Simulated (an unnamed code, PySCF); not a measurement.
# How long does PBE0 take for C3H2ClFO?

C3H2ClFO (SMILES O=C=C(Cl)CF) has 8 atoms, and is taken here as neutral and with spin multiplicity 1. A TDDFT calculation at the PBE0/def2-SVPD level (149 basis functions) needed 11 s in PySCF, on 1 thread of an Arm Neoverse V1.

Neighbour distances include: C–Cl 1.76 Å, C–F 1.38 Å, C–O 1.16 Å, C–C 1.30 to 1.50 Å. Single points, run with the unnamed code. Hardware for each run: 2 threads of an Intel Xeon at 2.7 GHz.

| Method | Basis | Energy (hartree) | Notes |
| --- | --- | --- | --- |
| r²SCAN-D4 | def2-SVP (98 functions) | −750.19184 | no search from other starts |
| HF | STO-3G (36 functions) | −739.74769 |  |

Neighbour distances include: C–Cl 1.76 Å, C–F 1.38 Å, C–O 1.16 Å, C–C 1.30 to 1.50 Å. TDDFT calculation with polarisability, computed with PySCF 2.14.0 (with in-house routines). Settings: def2-SVPD (149 functions); density fitting. PBE0 (6 singlets and 2 triplets) took 11 s on 1 thread of an Arm Neoverse V1. Result: lowest singlet excitation 2.93 eV, HOMO–LUMO gap 4.88 eV.

The r²SCAN-D4/def2-SVP run was launched with `dft run input.yaml --threads 2 --pin off --max-ram 4350MiB --events-out events.jsonl --progress --plain --runs-dir runs`.

Times are wall-clock times, each measured once on a shared host, where other jobs can slow it. The unnamed code was a development build of December 2026. The results hold for the settings shown, and need not be converged.
